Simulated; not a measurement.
# What r²SCAN and CCSD(T) cost for C4H6B2N2

C4H6B2N2 (SMILES Bc1nccnc1B) has 14 atoms, and is taken here as neutral and with spin multiplicity 1. A run at the CCSD(T)/def2-SVP level (142 basis functions) needed 17 s, on 2 threads of an Intel Xeon 6975P-C (Granite Rapids). Every run below took under a minute.

Neighbour distances include: C–N 1.32 to 1.35 Å, C–C 1.40 to 1.42 Å, B–C 1.57 Å, C–H 1.10 Å. Single points, computed with an electronic-structure code. Each run used 2 threads of an Intel Xeon 6975P-C (Granite Rapids).

| Method | Basis | Energy (hartree) | Correlation energy (hartree) | Wall time | Notes |
| --- | --- | --- | --- | --- | --- |
| MP2 | def2-TZVPP (332 functions) | −314.48863 | −1.20074 | 13 s | 8 frozen orbitals |
| CCSD(T) | def2-SVP (142 functions) | −314.01899 | −1.07921 | 17 s | 8 frozen orbitals |

No ratio is drawn from the two times, since the runs differ in settings.

Another geometry was used too. Neighbour distances include: C–N 1.31 to 1.35 Å, C–C 1.39 to 1.42 Å, B–C 1.56 Å, C–H 1.08 Å. Single point, run with an electronic-structure code. Settings: def2-SVP (142 functions); no search from other starts. r²SCAN-D4 took 1.7 s on 2 threads of an Intel Xeon 6975P-C (Granite Rapids). Result: energy −314.73931 hartree, HOMO–LUMO gap 2.11 eV.

The CCSD(T)/def2-SVP run was launched with `dft run input.yaml --threads 2 --pin off --max-ram 5220MiB --events-out events.jsonl --progress --plain --runs-dir runs`.

Each time is the wall time of a single run on a host shared with other jobs, which makes it rough. The times of the program are those of a development build of December 2026. Unless noted, its times include a search for a lower state from other starts. The results hold for the settings shown, and need not be converged.
